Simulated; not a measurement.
# C2H4AlSi at 2 levels of theory: results, times and hardware

C2H4AlSi (SMILES C#C[SiH][AlH2]) has 8 atoms, and is taken here as neutral and with spin multiplicity 2. A run at the r²SCAN-D4/def2-SVP level (84 basis functions) finished in 4.2 s, on 2 threads of an Intel Xeon at 2.5 GHz (Skylake/Cascade Lake). Every run below took under ten seconds.

Neighbour distances include: Al–Si 2.38 Å, Si–C 1.85 Å, C–C 1.21 Å, Si–H 1.49 Å. Single points, run with an electronic-structure code. Settings: unrestricted. Hardware for each run: 2 threads of an Intel Xeon at 2.5 GHz (Skylake/Cascade Lake).
- r²SCAN-D4 (def2-SVP, 84 functions; no search from other starts): 4.2 s; energy −610.07478 hartree
- HF (STO-3G, 32 functions): 0.43 s; energy −601.61620 hartree

No ratio is drawn from the two times, since the runs differ in settings. ⟨S²⟩ of the unrestricted determinant reaches 1.01, against 0.75 for a pure spin state.

The r²SCAN-D4/def2-SVP run was launched with `dft run input.yaml --threads 2 --pin off --max-ram 4350MiB --events-out events.jsonl --progress --plain --runs-dir runs`.

Times are wall-clock times, each measured once on a shared host, where other jobs can slow it. The times of the program are those of a development build of December 2026. Unless noted, its times include a search for a lower state from other starts. Results belong to these settings; their convergence is not shown here.
